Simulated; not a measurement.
# What PBE and PBE0 cost for InNH6

InNH6 has 8 atoms, and is taken here as neutral and with spin multiplicity 3, which need not be its ground state. A run at the PBE0-D4/def2-TZVP level (117 basis functions) took 3.2 s, on 4 threads of an Arm Neoverse V2. Every run below took under ten seconds.

Neighbour distances: In–N 2.43 Å, In–H 1.75 Å, N–H 1.02 Å. Single points, run with an electronic-structure code. Settings: def2-TZVP (117 functions); unrestricted; no search from other starts; core potential. Each one ran with 4 threads of an Arm Neoverse V2.

| Method | Energy (hartree) | Wall time | Notes |
| --- | --- | --- | --- |
| PBE-D4 | −248.23352 | 1.5 s | started from an earlier run |
| r²SCAN-D4 | −248.33932 | 5.5 s | started from an earlier run |
| PBE0-D4 | −248.23061 | 3.2 s |  |

No ratio to PBE-D4 is drawn for r²SCAN-D4 or PBE0-D4, because of different settings or a start from an earlier run.

The PBE0-D4 run was launched with `dft run in.yaml --threads 4 --pin off --events-out ev --progress --plain --max-ram 3916MiB`.

Times are wall-clock times, each measured once on a host shared with other jobs, which makes it rough. The times of the program are those of a development build of December 2026. Results belong to these settings; their convergence is not shown here.
